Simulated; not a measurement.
# In11AlN12: results and run times by method

The system is a periodic cell of composition In11AlN12. A run at the HSE06 level (96 atoms, 1×1×1 k mesh) took 40 s, on one NVIDIA H100 GPU and 10 threads of an AMD EPYC 7R13 (Zen 3). Every run below took under a minute.

Cell: 96 atoms, space group P1, edges of 10.495, 12.119 and 11.309 Å, angles of 90°, 14.98 Å³ per atom. Single points with forces, populations and analysis of states, run with an electronic-structure code. Settings: a 1×1×1 k mesh; no spin polarisation. Hardware for each run: one NVIDIA H100 GPU and 10 threads of an AMD EPYC 7R13 (Zen 3).
- PBE (plane waves to 420 eV with PAW): 3.0 s; gap 0.04 eV, largest force 0.216 eV/Å
- r²SCAN (plane waves to 500 eV with PAW; also fields on a grid): 5.4 s; gap 0.31 eV, largest force 0.191 eV/Å
- HSE06 (plane waves to 420 eV with PAW): 40 s; gap 1.03 eV, largest force 0.095 eV/Å

No ratio to PBE is drawn for r²SCAN or HSE06, because of different settings or a GPU on a shared host. From PBE to HSE06 the gap goes from 0.04 to 1.03 eV.

The HSE06 run was launched with `dft run in.yaml --threads 10 --pin off --max-ram 102600MiB --runs-dir r --events-out ev --progress --plain --backend cuda --devices 0, --max-vram 75GiB`.

Times are wall-clock times, each measured once on a host shared with other jobs, which makes it rough. Other jobs may have used the GPU too. The times of the program are those of a development build of December 2026. Gaps are read on the k mesh, which can miss the band edges. Results belong to these settings; their convergence is not shown here.
